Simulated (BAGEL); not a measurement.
Timings for C2H4FOS: HF, B3LYP and more

C2H4FOS (SMILES CS(=O)[CH-]F) has 9 atoms, and is taken here with a charge of −1 and with spin multiplicity 1. A run at the B3LYP/6-31G* level (82 basis functions) needed 9.9 s in BAGEL, on 1 thread of an Arm Neoverse V1. Every run below took under a minute.

Neighbour distances: S–O 1.50 Å, C–S 1.75 to 1.92 Å, C–F 1.44 Å, C–H 1.08 to 1.10 Å. Single points, computed with BAGEL 1.2.2. Settings: 6-31G* (82 functions); density fitting with qzvpp-jkfit. Each one ran with 1 thread of an Arm Neoverse V1.

Method  Energy (hartree)  HOMO–LUMO gap (eV)  Wall time
HF      −649.72324        12.81               1.8 s
B3LYP   −651.75498        5.49                9.9 s
PBE0    −651.33400        5.94                9.6 s

No ratio to HF is drawn for B3LYP or PBE0, because of a very short run. The highest filled level lies above zero in at least one run, where the extra charge is then held only by the finite basis.

The B3LYP run was launched with:
    BAGEL_NUM_THREADS=1 BAGEL dft.json > dft.out

Each time is the wall time of a single run on a host shared with other jobs, which makes it rough. Results belong to these settings; their convergence is not shown here.
